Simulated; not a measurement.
# TiSe2 at 8 levels of theory: results, times and hardware

TiSe2 has 3 atoms, and is taken here as neutral and with spin multiplicity 1. A run at the MP2/def2-TZVP level (141 basis functions) took 7.5 s, on 4 threads of an Intel Xeon Platinum 8581C (Emerald Rapids), building on an earlier run. Every run below took under a minute.

Neighbour distances: Se–Se 2.35 Å, Ti–Se 2.36 Å. Single points, computed with an electronic-structure code. Settings: def2-TZVP (141 functions); no search from other starts; started from an earlier run. Hardware for each run: 4 threads of an Intel Xeon Platinum 8581C (Emerald Rapids).

| Method | Energy (hartree) | Correlation energy (hartree) | HOMO–LUMO gap (eV) | Dipole (D) | Wall time | Notes |
| --- | --- | --- | --- | --- | --- | --- |
| BLYP-D4 | −5652.68732 | – | – | – | 1.1 s |  |
| PBE-D4 | −5651.63827 | – | – | – | 1.1 s |  |
| r²SCAN-D4 | −5652.50795 | – | 0.25 | 4.03 | 2.6 s | also forces |
| PBE0-D4 | −5651.79037 | – | 2.26 | – | 4.2 s |  |
| r²SCANh-D4 | −5652.48576 | – | 1.17 | – | 3.0 s |  |
| ωB97M-V | −5652.23192 | – | 6.15 | – | 14 s |  |
| B2PLYP | −5651.61840 | – | – | – | 3.6 s | 23 frozen orbitals |
| MP2 | −5648.92484 | −0.83191 | – | – | 7.5 s | 23 frozen orbitals |

No ratio to PBE-D4 is drawn for the higher levels, because of different settings or a start from an earlier run.

The MP2 run was launched with `dft run in.yaml --threads 4 --pin off --events-out ev --progress --plain --max-ram 3916MiB`.

Each time is the wall time of a single run on a shared host, where other jobs can slow it. The times of the program are those of a development build of December 2026. Results belong to these settings; their convergence is not shown here.
